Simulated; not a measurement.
# What PBE and B2PLYP cost for Co3

Co3 has 3 atoms, and is taken here with a charge of +1 and with spin multiplicity 3, which need not be its ground state. A run at the B2PLYP/def2-TZVP level (135 basis functions) took 69 s, on 4 threads of an Intel Xeon Platinum 8488C (Sapphire Rapids), building on an earlier run. Every run below took under five minutes.

Neighbour distances: Co–Co 2.19 to 2.38 Å. Single points, computed with an electronic-structure code. Settings: unrestricted; no search from other starts. Each one ran with 4 threads of an Intel Xeon Platinum 8488C (Sapphire Rapids).

| Method | Basis | Energy (hartree) | Wall time | Notes |
| --- | --- | --- | --- | --- |
| PBE-D4 | def2-TZVP (135 functions) | −4147.38953 | 12 s | started from an earlier run |
| revPBE-D4 | def2-TZVP (135 functions) | −4147.81112 | 11 s | started from an earlier run |
| r²SCAN-D4 | def2-TZVP (135 functions) | −4148.02973 | 49 s | started from an earlier run |
| HF | 6-31G (81 functions) | −4143.07859 | 26 s |  |
| B3LYP-D4 | def2-TZVP (135 functions) | −4148.18529 | 27 s | started from an earlier run |
| PBE0-D4 | def2-TZVP (135 functions) | −4147.36358 | 34 s | started from an earlier run |
| B2PLYP | def2-TZVP (135 functions) | −4147.41650 | 69 s | 15 frozen orbitals; started from an earlier run |

No ratio to PBE-D4/def2-TZVP is drawn for the higher levels, because of a start from an earlier run. ⟨S²⟩ of the unrestricted determinant reaches 5.02, against 2.00 for a pure spin state.

The B2PLYP/def2-TZVP run was launched with `dft run in.yaml --threads 4 --pin off --events-out ev --progress --plain --max-ram 3916MiB`.

Times are wall-clock times, each measured once on a shared host, where other jobs can slow it. The program was a development build of December 2026, and later builds may differ in speed. The results hold for the settings shown, and need not be converged.
